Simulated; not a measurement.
The cost of calculations on C2H7NTe

C2H7NTe (SMILES CC(N)[TeH]) has 11 atoms, and is taken here as neutral and with spin multiplicity 1. A geometry optimisation at the B3LYP-D4/def2-SVP level (103 basis functions) needed 18 s, on 2 threads of an Intel Xeon 6975P-C (Granite Rapids). Every run below took under a minute.

Neighbour distances at the start include: C–Te 2.14 Å, C–N 1.43 Å, C–C 1.46 Å, Te–H 1.70 Å. Geometry optimisations, computed with an electronic-structure code. Settings: def2-SVP (103 functions); core potential.

Method    Energy (hartree)  Dipole (D)  Wall time  Hardware
PBE       −402.89146        1.82        22 s       2 threads, Arm Neoverse V1
B3LYP-D4  −403.18398        1.56        18 s       2 threads, Intel Xeon 6975P-C (Granite Rapids)

No ratio is drawn from the two times, since the runs differ in hardware.

The B3LYP-D4 run was launched with:
    dft run input.yaml --threads 2 --pin off --max-ram 3072MiB --backend cpu --events-out ev --progress --plain --runs-dir out

Each time is the wall time of a single run on a shared host, where other jobs can slow it. The program was a development build of December 2026, and later builds may differ in speed. Unless noted, its times include a search for a lower state from other starts. Results belong to these settings; their convergence is not shown here.
